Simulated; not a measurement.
# C4H5BrGeO: results and run times by method

C4H5BrGeO (SMILES BrC1=[CH][GeH2][O]C=C1) has 12 atoms, and is taken here as neutral and with spin multiplicity 1. A run at the CCSD(T)/def2-SVP level (159 basis functions) took 78 s, on 4 threads of an Arm Neoverse V1.

Neighbour distances include: C–Br 1.93 Å, Ge–O 1.84 Å, Ge–C 1.92 Å, C–O 1.33 Å. Single points, run with an electronic-structure code. Each one ran with 4 threads of an Arm Neoverse V1.

| Method | Basis | Energy (hartree) | Correlation energy (hartree) | Wall time | Notes |
| --- | --- | --- | --- | --- | --- |
| MP2 | def2-TZVPP (321 functions) | −4878.48841 | −1.39112 | 16 s | 23 frozen orbitals |
| CCSD(T) | def2-SVP (159 functions) | −4877.48360 | −1.23034 | 78 s | 23 frozen orbitals |

No ratio is drawn from the two times, since the runs differ in settings.

Another geometry was used too. Neighbour distances include: C–Br 1.93 Å, Ge–O 1.80 Å, Ge–C 1.94 Å, C–O 1.33 Å. Single point, computed with an electronic-structure code. Settings: def2-SVP (159 functions); no search from other starts. r²SCAN-D4 took 3.0 s on 4 threads of an Arm Neoverse V1. Result: energy −4880.91645 hartree.

The CCSD(T)/def2-SVP run was launched with `dft run input.yaml --threads 4 --pin off --max-ram 7830MiB --events-out events.jsonl --progress --plain --runs-dir runs`.

Times are wall-clock times, each measured once on a shared host, where other jobs can slow it. The program was a development build of December 2026, and later builds may differ in speed. Unless noted, its times include a search for a lower state from other starts. The results hold for the settings shown, and need not be converged.
